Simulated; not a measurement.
# CH8SiSn at 11 levels of theory: results, times and hardware

CH8SiSn (SMILES [SiH3][CH2][SnH3]) has 11 atoms, and is taken here as neutral and with spin multiplicity 1. A run at the CCSD(T)/def2-TZVPP level (235 basis functions) finished in 99 s, on 4 threads of an Arm Neoverse V1. Every run below took under five minutes.

Neighbour distances include: Sn–C 2.15 Å, Si–C 1.86 Å, Sn–H 1.71 Å, Si–H 1.49 Å. Single points, run with an electronic-structure code. Settings: core potential. Each run used 4 threads of an Arm Neoverse V1.

| Method | Basis | Energy (hartree) | Correlation energy (hartree) | HOMO–LUMO gap (eV) | Dipole (D) | Wall time | Notes |
| --- | --- | --- | --- | --- | --- | --- | --- |
| LDA | def2-TZVPP (235 functions) | −544.76350 | – | 6.21 | – | 1.1 s |  |
| revPBE-D4 | def2-TZVPP (235 functions) | −546.69704 | – | 6.34 | – | 1.8 s |  |
| B97M-V | def2-TZVPP (235 functions) | −546.64050 | – | 6.74 | – | 8.0 s |  |
| r²SCAN-D4 | def2-TZVPP (235 functions) | −546.73191 | – | 6.97 | 0.90 | 4.2 s | also forces |
| HSE06-D4 | def2-TZVPP (235 functions) | −546.52652 | – | 7.44 | – | 2.7 s |  |
| LC-ωPBE | def2-TZVPP (235 functions) | −546.63468 | – | 12.73 | – | 2.3 s |  |
| PBE0-D4 | def2-TZVPP (235 functions) | −546.53893 | – | 8.19 | – | 2.5 s |  |
| PBE-QIDH | def2-TZVPP (235 functions) | −546.24919 | – | – | – | 4.6 s | 10 frozen orbitals |
| MP2 | def2-QZVPP (449 functions) | −545.70685 | −0.88458 | – | – | 16 s | 10 frozen orbitals |
| RPA@PBE | def2-TZVPP (235 functions) | −545.85646 | −1.09639 | – | – | 4.5 s | 10 frozen orbitals |
| CCSD(T) | def2-TZVPP (235 functions) | −545.52675 | −0.71752 | – | – | 99 s | 10 frozen orbitals |

At the same numerical settings on the same kind of machine, PBE-QIDH/def2-TZVPP took about 4.1 times as long as LDA/def2-TZVPP, RPA@PBE/def2-TZVPP about 4.1 times and CCSD(T)/def2-TZVPP about 90 times. No ratio to LDA/def2-TZVPP is drawn for r²SCAN-D4/def2-TZVPP or MP2/def2-QZVPP, since the runs differ in settings.

The CCSD(T)/def2-TZVPP run was launched with `dft run in.yaml --threads 4 --pin off --events-out ev --progress --plain --max-ram 10444MiB`.

Times are wall-clock times, each measured once on a host shared with other jobs, which makes it rough. The program was a development build of December 2026, and later builds may differ in speed. Unless noted, its times include a search for a lower state from other starts. The results hold for the settings shown, and need not be converged.
